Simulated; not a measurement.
# What LDA and PBE0 cost for CsO3Cl

The system is a crystal of composition CsO3Cl. A run at the PBE0 level (5 atoms, 4×4×4 k mesh) needed 50 s, on 2 threads of an Intel Xeon Platinum 8488C (Sapphire Rapids). Every run below took under a minute.

Starting cell: 5 atoms, space group R3m, edges of 4.618 Å, angles of 88.1°, 19.67 Å³ per atom. Relaxations of cell and atoms, computed with an electronic-structure code. Settings: a 6×6×6 k mesh; no spin polarisation.

| Method | Basis | Relaxed volume (Å³/atom) | Gap (eV) | Wall time | Hardware |
| --- | --- | --- | --- | --- | --- |
| LDA | PAW, 420 eV | 17.72 | 5.03 | 43 s | 1 thread, Arm Neoverse V1 |
| PBEsol-D3(BJ) | PAW, 420 eV | 18.57 | 5.11 | 36 s | 1 thread, Arm Neoverse V1 |
| r²SCAN | PAW, 500 eV | 19.62 | 5.79 | 30 s | 1 thread, Intel Xeon 6975P-C (Granite Rapids) |

No ratio to LDA is drawn for r²SCAN, since the runs differ in hardware and settings.

Another cell: 5 atoms, space group R3m, edges of 4.614 Å, angles of 88.3°, 19.62 Å³ per atom. Single point with forces, stress, DOS, Bader charges, populations and fields on a grid, run with an electronic-structure code. Settings: plane waves to 420 eV with PAW (an earlier set); a 4×4×4 k mesh; no spin polarisation. PBE0 took 50 s on 2 threads of an Intel Xeon Platinum 8488C (Sapphire Rapids). Result: gap 7.78 eV, pressure −0.7 GPa, largest force 0.717 eV/Å.

The forces show that the atoms are well away from equilibrium.

The PBE0 run was launched with `dft run input.yaml --threads 2 --pin off --max-ram 5632MiB --backend cpu --events-out ev --progress --plain --runs-dir out`.

Each time is the wall time of a single run on a host shared with other jobs, which makes it rough. The times of the program are those of a development build of December 2026. Gaps are read on the k mesh, which can miss the band edges. The results hold for the settings shown, and need not be converged.
